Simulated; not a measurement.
# What PBE and HSE06 cost for Si48C48F

The system is a supercell of composition Si48C48F with a charge of +1 per cell. A run at the HSE06 level (97 atoms, 1×1×1 shifted k mesh) finished in 9.5 min, on 7 threads of an Arm Neoverse V2. Every run below took under ten minutes.

Cell: 97 atoms, edges of 9.234, 10.663 and 10.076 Å, angles of 90°, 10.23 Å³ per atom. Single points with forces, populations and analysis of states, computed with an electronic-structure code. Settings: a 1×1×1 shifted k mesh; no spin polarisation; symmetry off.

| Method | Basis | Gap (eV) | Largest force (eV/Å) | Wall time | Hardware |
| --- | --- | --- | --- | --- | --- |
| LDA | PAW, 420 eV | 2.27 | 0.227 | 4.2 s | 1 × NVIDIA H100 + 4 threads, AMD EPYC 7R13 (Zen 3) |
| PBE | PAW, 420 eV | 2.33 | 0.166 | 4.1 s | 1 × NVIDIA H100 + 4 threads, AMD EPYC 7R13 (Zen 3) |
| r²SCAN | PAW, 500 eV | 2.72 | 0.561 | 6.6 s | 1 × NVIDIA H100 + 4 threads, AMD EPYC 7R13 (Zen 3) |
| HSE06 | PAW, 420 eV | 3.32 | 0.523 | 9.5 min | 7 threads, Arm Neoverse V2 |
| PBE0 | PAW, 420 eV | 4.07 | 0.524 | 28 s | 1 × NVIDIA H100 + 4 threads, AMD EPYC 7R13 (Zen 3) |

No ratio to PBE is drawn for r²SCAN, HSE06 or PBE0, because of different hardware or settings or a GPU on a shared host. The gap is 0.99 eV wider with HSE06 than with PBE.

The HSE06 run was launched with `dft run in.yaml --threads 7 --pin off --max-ram 13300MiB --runs-dir r --events-out ev --progress --plain`.

Each time is the wall time of a single run on a host shared with other jobs, which makes it rough. Other jobs may have used the GPU too. The times of the program are those of a development build of December 2026. Gaps lie between the cell's highest filled and lowest empty level on the k mesh. The results hold for the settings shown, and need not be converged.
